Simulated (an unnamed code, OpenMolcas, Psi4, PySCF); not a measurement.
# Timings for BNH2: PBE, CCSD and more

BNH2 (SMILES B[N]) has 4 atoms, and is taken here as neutral and with spin multiplicity 3, which need not be its ground state.

Neighbour distances: B–N 1.31 Å, B–H 1.18 Å. Single points, run with the unnamed code. Settings: STO-3G (12 functions); unrestricted. Each one ran with 1 thread of an Arm Neoverse V1.

| Method | Energy (hartree) | Correlation energy (hartree) | Wall time | Notes |
| --- | --- | --- | --- | --- |
| PBE | −79.49790 | – | 2.4 s |  |
| SVWN5 | −78.83870 | – | 1.2 s |  |
| r²SCAN | −79.57477 | – | 8.4 s |  |
| HF | −79.18718 | – | 0.08 s |  |
| HSE06 | −79.51740 | – | 1.7 s |  |
| PBE0 | −79.52238 | – | 1.1 s |  |
| ωB97M-V | −79.60256 | – | 13 s |  |
| B2PLYP | −79.49184 | – | 1.3 s | 2 frozen orbitals |
| MP2 | −79.23295 | −0.04577 | 0.12 s | 2 frozen orbitals |
| RPA@PBE | −79.31278 | −0.15093 | 2.9 s | 2 frozen orbitals |
| CCSD(T) | −79.25446 | −0.06729 | 0.32 s | 2 frozen orbitals |
| CCSDT | −79.25487 | −0.06770 | 0.95 s | 2 frozen orbitals |
| CCSDT(Q) | −79.25489 | −0.06771 | 2.2 s | 2 frozen orbitals |
| CCSDTQ | −79.25489 | −0.06772 | 31 s | 2 frozen orbitals |
| full CI | −79.25488 | – | 0.48 s | 2 frozen orbitals |

No ratio to PBE is drawn for the higher levels, because of different settings or searches for a lower state. CCSDTQ lies 0.43 millihartree below CCSD(T).

The geometry is the same as above. Single points, run with PySCF 2.14.0. Settings: STO-3G (12 functions); unrestricted. Each one ran with 1 thread of an Arm Neoverse V1.

| Method | Energy (hartree) | Correlation energy (hartree) | Dipole (D) | Notes |
| --- | --- | --- | --- | --- |
| PBE | −79.49710 | – | 0.72 |  |
| r²SCAN | −79.57424 | – | 0.76 |  |
| PBE0 | −79.52238 | – | 0.74 |  |
| B2PLYP | −79.49184 | – | – | 2 frozen orbitals |
| MP2 | −79.23295 | −0.04577 | – | 2 frozen orbitals |
| CISD | −79.25188 | −0.06470 | – | 2 frozen orbitals |
| CCSD(T) | −79.25446 | −0.06729 | – | 2 frozen orbitals |
| CCSDT | −79.25487 | −0.06770 | – | 2 frozen orbitals |

No ratio to PBE is drawn for the higher levels, because of a very short run. CCSDT lies 0.41 millihartree below CCSD(T).

The geometry is the same as above. Single points, run with Psi4 1.11. Settings: unrestricted.

| Method | Basis | Energy (hartree) | Correlation energy (hartree) | Dipole (D) | Hardware | Notes |
| --- | --- | --- | --- | --- | --- | --- |
| HF | cc-pVTZ (88 functions) | −80.19723 | – | 0.38 | 1 thread, Intel Xeon Platinum 8488C (Sapphire Rapids) | also forces |
| B3LYP | 6-31G* (34 functions) | −80.66130 | – | 1.17 | 1 thread, Intel Xeon Platinum 8581C (Emerald Rapids) | Cartesian functions; also forces |
| B2PLYP | aug-cc-pVTZ (138 functions) | −80.64661 | – | – | 1 thread, Intel Xeon Platinum 8581C (Emerald Rapids) | 2 frozen orbitals; DKH3; density fitting with cc-pvqz-jkfit; density fitting for correlation |
| MP2 | cc-pVTZ (88 functions) | −80.43284 | −0.23561 | – | 1 thread, Intel Xeon Platinum 8488C (Sapphire Rapids) | 2 frozen orbitals |
| CCSD | cc-pVTZ (88 functions) | −80.46609 | −0.26886 | – | 1 thread, Intel Xeon Platinum 8488C (Sapphire Rapids) | 2 frozen orbitals |

MP2/cc-pVTZ gives 88 % of the correlation energy of CCSD/cc-pVTZ. The T1 diagnostic reaches 0.048, so coupled cluster is less dependable here than usual.

The geometry is the same as above. Single points, run with OpenMolcas 26.06. Settings: STO-3G (12 functions). Each one ran with 1 thread of an Arm Neoverse V1.

| Method | Energy (hartree) | Dipole (D) | Notes |
| --- | --- | --- | --- |
| PBE | −79.49710 | 0.72 | unrestricted |
| r²SCAN | −79.57423 | 0.76 | unrestricted |
| HF | −79.18718 | 0.88 | unrestricted |
| PBE0 | −79.52238 | 0.74 | unrestricted |
| CCSD(T) | −79.25446 | – | 2 frozen orbitals; restricted open-shell |

The CCSD/cc-pVTZ run was launched with `python calc.py`.

Each time is the wall time of a single run on a shared host, where other jobs can slow it. The times of the unnamed code are those of a development build of December 2026. Unless noted, its times include a search for a lower state from other starts. Results belong to these settings; their convergence is not shown here.
